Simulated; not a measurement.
# Timings for CH5Al2Cl: HF and r²SCAN

CH5Al2Cl (SMILES [AlH2-]1[CH]2[AlH2-][Cl+2]12) has 9 atoms, and is taken here as neutral and with spin multiplicity 1. A run at the r²SCAN-D4/def2-SVP level (93 basis functions) needed 1.6 s, on 1 thread of an Intel Xeon 6975P-C (Granite Rapids).

Neighbour distances include: Al–Cl 2.23 to 2.24 Å, C–Cl 1.96 Å, Al–C 2.00 Å, Al–H 1.54 to 1.55 Å. Single points, run with an electronic-structure code. Each one ran with 1 thread of an Intel Xeon 6975P-C (Granite Rapids).

| Method | Basis | Energy (hartree) | HOMO–LUMO gap (eV) | Wall time | Notes |
| --- | --- | --- | --- | --- | --- |
| r²SCAN-D4 | def2-SVP (93 functions) | −985.67348 | 4.91 | 1.6 s | no search from other starts |
| HF | STO-3G (37 functions) | −972.90009 | – | 0.16 s |  |

No cost ratio is given, since the runs differ in settings.

The r²SCAN-D4/def2-SVP run was launched with `dft run input.yaml --threads 1 --pin off --max-ram 2610MiB --events-out events.jsonl --progress --plain --runs-dir runs`.

Each time is the wall time of a single run on a shared host, where other jobs can slow it. The program was a development build of December 2026, and later builds may differ in speed. Unless noted, its times include a search for a lower state from other starts. Results belong to these settings; their convergence is not shown here.
